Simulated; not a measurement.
# The cost of calculations on CH5AlSn

CH5AlSn (SMILES [CH2]1[AlH][SnH2]1) has 8 atoms, and is taken here as neutral and with spin multiplicity 1. A run at the CCSD(T)/def2-TZVPP level (193 basis functions) finished in 76 s, on 2 threads of an Intel Xeon Platinum 8259CL (Cascade Lake). Every run below took under five minutes.

Neighbour distances include: Al–Sn 2.54 Å, Sn–C 2.26 Å, Al–C 1.92 Å, Sn–H 1.71 Å. Single points, run with an electronic-structure code. Settings: core potential. Each one ran with 2 threads of an Intel Xeon Platinum 8259CL (Cascade Lake).

| Method | Basis | Energy (hartree) | Correlation energy (hartree) | HOMO–LUMO gap (eV) | Dipole (D) | Wall time | Notes |
| --- | --- | --- | --- | --- | --- | --- | --- |
| LDA | def2-TZVPP (193 functions) | −496.00822 | – | 2.29 | – | 2.8 s |  |
| revPBE-D4 | def2-TZVPP (193 functions) | −497.79480 | – | 2.41 | – | 3.8 s |  |
| B97M-V | def2-TZVPP (193 functions) | −497.74683 | – | 2.66 | – | 13 s |  |
| r²SCAN-D4 | def2-TZVPP (193 functions) | −497.82546 | – | 2.78 | 1.32 | 7.5 s | also forces |
| HSE06-D4 | def2-TZVPP (193 functions) | −497.63009 | – | 3.24 | – | 5.5 s |  |
| PBE0-D4 | def2-TZVPP (193 functions) | −497.64088 | – | 4.00 | – | 4.6 s |  |
| r²SCAN0-D4 | def2-TZVPP (193 functions) | −497.78848 | – | 4.24 | – | 8.5 s |  |
| PBE-QIDH | def2-TZVPP (193 functions) | −497.34306 | – | – | – | 12 s | 10 frozen orbitals |
| MP2 | def2-QZVPP (359 functions) | −496.81744 | −0.81375 | – | – | 29 s | 10 frozen orbitals |
| RPA@PBE | def2-TZVPP (193 functions) | −496.88944 | −0.94135 | – | – | 11 s | 10 frozen orbitals |
| CCSD(T) | def2-TZVPP (193 functions) | −496.62537 | −0.63192 | – | – | 76 s | 10 frozen orbitals |

With matching settings and hardware, PBE-QIDH/def2-TZVPP took about 4.3 times as long as LDA/def2-TZVPP, RPA@PBE/def2-TZVPP about 3.9 times and CCSD(T)/def2-TZVPP about 27 times. No ratio to LDA/def2-TZVPP is drawn for r²SCAN-D4/def2-TZVPP or MP2/def2-QZVPP, since the runs differ in settings.

The CCSD(T)/def2-TZVPP run was launched with `dft run in.yaml --threads 2 --pin off --events-out ev --progress --plain --max-ram 4352MiB`.

Times are wall-clock times, each measured once on a shared host, where other jobs can slow it. The program was a development build of December 2026, and later builds may differ in speed. Unless noted, its times include a search for a lower state from other starts. Results belong to these settings; their convergence is not shown here.
